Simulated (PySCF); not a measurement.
# Timings for C4H9OPSi: B97-2 and PBE0

C4H9OPSi (SMILES C=CC1C([SiH3])[PH]1=O) has 16 atoms, and is taken here as neutral and with spin multiplicity 1. An NMR calculation at the PBE0/pcSseg-1 level (178 basis functions) took 31 s in PySCF, on 1 thread of an Intel Xeon Platinum 8259CL (Cascade Lake). Every run below took under a minute.

Neighbour distances include: P–O 1.49 Å, C–P 1.79 to 1.81 Å, Si–C 1.88 Å, C–C 1.34 to 1.57 Å. NMR calculations, computed with PySCF 2.14.0 (with in-house routines). Settings: pcSseg-1 (178 functions); density fitting. Each one ran with 1 thread of an Intel Xeon Platinum 8259CL (Cascade Lake).

| Method | Mean C shielding (ppm) | Mean H shielding (ppm) | HOMO–LUMO gap (eV) | Wall time | Notes |
| --- | --- | --- | --- | --- | --- |
| B97-2 | 108.8 | 27.11 | 6.15 | 31 s |  |
| PBE0 | 107.3 | 26.80 | 6.52 | 31 s | continuum solvent, tetrahydrofuran |

No cost ratio is given, since the runs differ in settings.

Each time is the wall time of a single run on a host shared with other jobs, which makes it rough. The results hold for the settings shown, and need not be converged.
